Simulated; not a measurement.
# W32HS64: results and run times by method

The system is a supercell of composition W32HS64 with a charge of −1 per cell. A run at the HSE06 level (97 atoms, 1×1×1 shifted k mesh) needed 37 s, on one NVIDIA H100 GPU and 4 threads of an AMD EPYC 7R13 (Zen 3), building on an earlier run. Every run below took under a minute.

Cell: 97 atoms, edges of 12.508, 12.508 and 12.165 Å, angles of 90°, 90° and 120°, 16.99 Å³ per atom. Single points with forces, computed with an electronic-structure code. Settings: no spin polarisation. Each run used one NVIDIA H100 GPU and 4 threads of an AMD EPYC 7R13 (Zen 3).
- PBE (plane waves to 420 eV with PAW (an earlier set); 2×2×2 shifted mesh; started from an earlier run; also populations and analysis of states): 16 s; gap 0.48 eV, largest force 0.084 eV/Å
- r²SCAN (plane waves to 500 eV with PAW (an earlier set); 1×1×1 shifted mesh): 4.8 s; gap 0.57 eV, largest force 0.314 eV/Å
- HSE06 (plane waves to 420 eV with PAW (an earlier set); 1×1×1 shifted mesh; started from an earlier run; also populations and analysis of states): 37 s; gap 0.87 eV, largest force 0.529 eV/Å

No ratio to PBE is drawn for r²SCAN or HSE06, since the runs differ in settings.

Times are wall-clock times, each measured once on a host shared with other jobs, which makes it rough. Other jobs may have used the GPU too. The times of the program are those of a development build of December 2026. Gaps lie between the cell's highest filled and lowest empty level on the k mesh. The results hold for the settings shown, and need not be converged.
